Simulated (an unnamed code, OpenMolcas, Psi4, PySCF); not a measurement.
# The cost of calculations on InH5O

InH5O (SMILES [OH2+][InH3-]) has 7 atoms, and is taken here as neutral and with spin multiplicity 1. A run at the CCSD(T)/def2-TZVPP level (151 basis functions) finished in 14 s in the unnamed code, on 4 threads of an Arm Neoverse V1.

Neighbour distances: In–O 2.44 Å, In–H 1.72 to 1.74 Å, O–H 0.96 Å. Single points, computed with the unnamed code. Settings: core potential. Each run used 4 threads of an Arm Neoverse V1.

| Method | Basis | Energy (hartree) | Correlation energy (hartree) | HOMO–LUMO gap (eV) | Dipole (D) | Wall time | Notes |
| --- | --- | --- | --- | --- | --- | --- | --- |
| BLYP-D4 | def2-TZVPP (151 functions) | −268.30953 | – | 4.55 | – | 0.90 s |  |
| revPBE-D4 | def2-TZVPP (151 functions) | −268.40503 | – | 4.70 | – | 0.80 s |  |
| B97M-V | def2-TZVPP (151 functions) | −268.35880 | – | 5.16 | – | 3.4 s |  |
| r²SCAN-D4 | def2-TZVPP (151 functions) | −268.40378 | – | 5.46 | 3.52 | 1.9 s | also forces |
| HSE06-D4 | def2-TZVPP (151 functions) | −268.28194 | – | 5.85 | – | 1.1 s |  |
| PBE0-D4 | def2-TZVPP (151 functions) | −268.28791 | – | 6.60 | – | 0.95 s |  |
| r²SCAN0-D4 | def2-TZVPP (151 functions) | −268.35906 | – | 7.12 | – | 1.8 s |  |
| PBE-QIDH | def2-TZVPP (151 functions) | −268.07334 | – | – | – | 1.8 s | 5 frozen orbitals |
| MP2 | def2-QZVPP (289 functions) | −267.77779 | −0.78035 | – | – | 4.2 s | 5 frozen orbitals |
| RPA@PBE | def2-TZVPP (151 functions) | −267.84587 | −0.88896 | – | – | 1.9 s | 5 frozen orbitals |
| CCSD(T) | def2-TZVPP (151 functions) | −267.59616 | −0.60409 | – | – | 14 s | 5 frozen orbitals |

At the same numerical settings on the same kind of machine, PBE-QIDH/def2-TZVPP took about 0.51 times as long as B97M-V/def2-TZVPP, RPA@PBE/def2-TZVPP about 0.56 times and CCSD(T)/def2-TZVPP about 4.1 times. A ratio under one can come from fewer iterations or a quieter host. No ratio to B97M-V/def2-TZVPP is drawn for PBE0-D4/def2-TZVPP or MP2/def2-QZVPP, because of different settings or a very short run.

Another geometry was used too. Neighbour distances: In–O 2.44 Å, In–H 1.73 to 1.74 Å, O–H 0.96 Å. Single points, run with PySCF 2.14.0. Settings: def2-TZVPP (151 functions); core potential. Each run used 1 thread of an Arm Neoverse V2.

| Method | Energy (hartree) | Correlation energy (hartree) | HOMO–LUMO gap (eV) | Dipole (D) | Notes |
| --- | --- | --- | --- | --- | --- |
| PBE-D4 | −268.28270 | – | 4.58 | 3.63 |  |
| r²SCAN-D4 | −268.40340 | – | 5.41 | 3.65 |  |
| ωB97M-V | −268.27924 | – | 10.06 | 3.62 |  |
| B2PLYP | −268.10124 | – | – | – | 5 frozen orbitals |
| MP2 | −267.56220 | −0.57036 | – | – | 5 frozen orbitals |

No ratio to PBE-D4 is drawn for the higher levels, since the runs differ in settings.

Neighbour distances: In–O 2.44 Å, In–H 1.72 to 1.74 Å, O–H 0.96 Å. Single points, run with Psi4 1.11. Settings: density fitting; core potential. Each one ran with 2 threads of an Intel Xeon at 2.5 GHz (Skylake/Cascade Lake).

| Method | Basis | Energy (hartree) | Correlation energy (hartree) | HOMO–LUMO gap (eV) | Dipole (D) | Notes |
| --- | --- | --- | --- | --- | --- | --- |
| PBE-D4 | def2-TZVPP (151 functions) | −268.28323 | – | 4.65 | 3.48 |  |
| r²SCAN-D4 | def2-TZVPP (151 functions) | −268.40405 | – | 5.46 | 3.51 |  |
| B3LYP-D4 | def2-TZVPP (151 functions) | −268.45456 | – | 6.12 | 3.48 |  |
| MP2 | def2-QZVPP (289 functions) | −267.77759 | −0.78020 | – | – | 5 frozen orbitals; density fitting for correlation |
| CCSD(T) | def2-TZVPP (151 functions) | −267.59631 | −0.60429 | – | – | 5 frozen orbitals; density fitting for correlation |

No ratio to PBE-D4/def2-TZVPP is drawn for the higher levels, since the runs differ in settings.

Another geometry was used too. Neighbour distances: In–O 2.41 Å, In–H 1.69 to 1.71 Å, O–H 0.96 Å. Single points, computed with OpenMolcas 26.06. Settings: core potential. Each run used 1 thread of an Intel Xeon Platinum 8259CL (Cascade Lake).

| Method | Basis | Energy (hartree) | Correlation energy (hartree) | HOMO–LUMO gap (eV) | Dipole (D) | Notes |
| --- | --- | --- | --- | --- | --- | --- |
| HF | def2-SVP (65 functions) | −266.88538 | – | 12.41 | 3.88 | also forces |
| PBE0 | def2-SVP (65 functions) | −268.17657 | – | 6.84 | 3.88 | also forces |
| MP2 | def2-SVPD (95 functions) | −267.22395 | −0.33111 | – | – | 5 frozen orbitals |

The CCSD(T)/def2-TZVPP (unnamed code) run was launched with `dft run in.yaml --threads 4 --pin off --events-out ev --progress --plain --max-ram 10444MiB`.

Each time is the wall time of a single run on a host shared with other jobs, which makes it rough. The unnamed code was a development build of December 2026, and later builds may differ in speed. Unless noted, its times include a search for a lower state from other starts. The results hold for the settings shown, and need not be converged.
